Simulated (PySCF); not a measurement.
# What BLYP and PBE0 cost for C6H10O

C6H10O (SMILES OC12CCC(C1)C2) has 17 atoms, and is taken here as neutral and with spin multiplicity 1. A TDDFT calculation at the PBE0/def2-SVPD level (223 basis functions) finished in 36 s in PySCF, on 1 thread of an Arm Neoverse V1.

Neighbour distances: C–O 1.39 Å, C–C 1.53 to 1.55 Å, O–H 0.96 Å, C–H 1.09 Å. TDDFT calculations with polarisability, run with PySCF 2.14.0 (with in-house routines). Settings: density fitting. Each run used 1 thread of an Arm Neoverse V1.

| Method | Basis | Lowest singlet excitation (eV) | HOMO–LUMO gap (eV) | Wall time | Notes |
| --- | --- | --- | --- | --- | --- |
| BLYP | 6-31++G** (186 functions) | 5.38 | 5.36 | 20 s | 3 singlets and 2 triplets; Tamm–Dancoff; continuum solvent, tetrahydrofuran |
| PBE0 | def2-SVPD (223 functions) | 6.70 | 8.06 | 36 s | 6 singlets and 2 triplets |

No cost ratio is given, since the runs differ in settings.

Each time is the wall time of a single run on a shared host, where other jobs can slow it. The results hold for the settings shown, and need not be converged.
